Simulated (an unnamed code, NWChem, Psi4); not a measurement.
# What CCSD(T) cost for BSiH4Cl

BSiH4Cl (SMILES [SiH3]BCl) has 7 atoms, and is taken here as neutral and with spin multiplicity 1. A run at the CCSD(T)/def2-QZVPP level (317 basis functions) took 5.5 s in the unnamed code, on one NVIDIA H100 GPU and 2 threads of an AMD EPYC 7R13 (Zen 3).

Neighbour distances: B–Cl 1.74 Å, B–Si 2.02 Å, Si–H 1.49 Å, B–H 1.19 Å. Single points, computed with the unnamed code.

| Method | Basis | Energy (hartree) | Correlation energy (hartree) | HOMO–LUMO gap (eV) | Wall time | Hardware | Notes |
| --- | --- | --- | --- | --- | --- | --- | --- |
| BLYP-D4 | def2-TZVPP (171 functions) | −776.96702 | – | 3.58 | 1.7 s | 2 threads, AMD EPYC 7R13 (Zen 3) |  |
| revPBE-D4 | def2-TZVPP (171 functions) | −776.84460 | – | 3.56 | 1.5 s | 2 threads, AMD EPYC 7R13 (Zen 3) |  |
| B97M-V | def2-TZVPP (171 functions) | −776.80175 | – | 4.07 | 6.5 s | 2 threads, AMD EPYC 7R13 (Zen 3) |  |
| r²SCAN-D4 | def2-TZVPP (171 functions) | −776.90611 | – | – | 1.9 s | 2 threads, Intel Xeon Platinum 8375C (Ice Lake) |  |
| HSE06-D4 | def2-TZVPP (171 functions) | −776.65602 | – | 4.92 | 2.5 s | 2 threads, AMD EPYC 7R13 (Zen 3) |  |
| PBE0-D4 | def2-TZVPP (171 functions) | −776.67302 | – | 5.71 | 2.1 s | 2 threads, AMD EPYC 7R13 (Zen 3) |  |
| r²SCAN0-D4 | def2-TZVPP (171 functions) | −776.89950 | – | 6.03 | 3.8 s | 2 threads, AMD EPYC 7R13 (Zen 3) |  |
| B2PLYP | def2-TZVPP (171 functions) | −776.70186 | – | – | 3.1 s | 2 threads, AMD EPYC 7R13 (Zen 3) | 11 frozen orbitals |
| RPA@PBE | def2-TZVPP (171 functions) | −776.21937 | −0.77008 | – | 2.2 s | 2 threads, AMD EPYC 7R13 (Zen 3) | 11 frozen orbitals |
| CCSD(T) | def2-TZVPP (171 functions) | −775.97510 | −0.48548 | – | 2.2 s | 1 × NVIDIA H100 + 2 threads, AMD EPYC 7R13 (Zen 3) | 11 frozen orbitals |
| CCSD(T) | def2-QZVPP (317 functions) | −776.03067 | −0.51824 | – | 5.5 s | 1 × NVIDIA H100 + 2 threads, AMD EPYC 7R13 (Zen 3) | 11 frozen orbitals |

On like hardware and at like settings, RPA@PBE/def2-TZVPP took about 0.69 times as long as B2PLYP/def2-TZVPP. A ratio under one can come from fewer iterations or a quieter host. No ratio to B2PLYP/def2-TZVPP is drawn for CCSD(T)/def2-TZVPP or CCSD(T)/def2-QZVPP, since the runs differ in hardware or settings.

Another geometry was used too. Neighbour distances: B–Cl 1.70 Å, B–Si 1.98 Å, Si–H 1.47 Å, B–H 1.18 Å. Single points, computed with Psi4 1.11. Settings: 6-311+G** (106 functions). Each one ran with 1 thread of an AMD EPYC 7B13 (Zen 3).

| Method | Energy (hartree) | Correlation energy (hartree) | HOMO–LUMO gap (eV) | Dipole (D) | Notes |
| --- | --- | --- | --- | --- | --- |
| HF | −775.47441 | – | 12.10 | 0.69 |  |
| MP2 | −775.80753 | −0.33313 | – | – | 11 frozen orbitals |

The geometry is the same as just above. Single points with forces, computed with NWChem 7.3.0.

| Method | Basis | Energy (hartree) | HOMO–LUMO gap (eV) | Dipole (D) |
| --- | --- | --- | --- | --- |
| PBE | 6-311G** (94 functions) | −776.57932 | – | 0.31 |
| r²SCAN | 6-31G* (58 functions) | −776.82879 | 4.12 | 0.38 |
| HF | 6-31G* (58 functions) | −775.41453 | – | – |
| B3LYP | 6-31G* (58 functions) | −776.94983 | 5.44 | 0.44 |

The CCSD(T)/def2-QZVPP run was launched with `dft run in.yaml --threads 2 --pin off --events-out ev --progress --plain --max-ram 20480MiB --backend cuda --devices 0, --max-vram 18GiB`.

Each time is the wall time of a single run on a shared host, where other jobs can slow it. Other jobs may have used the GPU too. The unnamed code was a development build of December 2026, and later builds may differ in speed. Unless noted, its times include a search for a lower state from other starts. The results hold for the settings shown, and need not be converged.
